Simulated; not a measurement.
# How long does HSE06 take for Si62N?

The system is a supercell of composition Si62N with a charge of −1 per cell. A run at the HSE06 level (63 atoms, 1×1×1 shifted k mesh) needed 70 s, on one NVIDIA H100 GPU and 2 threads of an AMD EPYC 7R13 (Zen 3). Every run below took under five minutes.

Cell: 63 atoms, edges of 10.866 Å, angles of 90°, 20.36 Å³ per atom. Single points with forces, populations and analysis of states, computed with an electronic-structure code. Settings: a 1×1×1 shifted k mesh; no spin polarisation; symmetry off. Hardware for each run: one NVIDIA H100 GPU and 2 threads of an AMD EPYC 7R13 (Zen 3).

| Method | Basis | Gap (eV) | Largest force (eV/Å) | Wall time |
| --- | --- | --- | --- | --- |
| LDA | PAW, 420 eV | 0.35 | 0.114 | 32 s |
| PBE | PAW, 420 eV | 0.37 | 0.109 | 31 s |
| r²SCAN | PAW, 500 eV | 0.46 | 0.137 | 43 s |
| HSE06 | PAW, 420 eV | 0.76 | 0.137 | 70 s |

No ratio to PBE is drawn for r²SCAN or HSE06, because of different settings or a GPU on a shared host. The gap is 0.39 eV wider with HSE06 than with PBE.

The HSE06 run was launched with `dft run in.yaml --threads 2 --pin off --max-ram 30400MiB --runs-dir r --events-out ev --progress --plain --backend cuda --devices 0, --max-vram 18GiB`.

Times are wall-clock times, each measured once on a shared host, where other jobs can slow it. Other jobs may have used the GPU too. The times of the program are those of a development build of December 2026. Gaps lie between the cell's highest filled and lowest empty level on the k mesh. The results hold for the settings shown, and need not be converged.
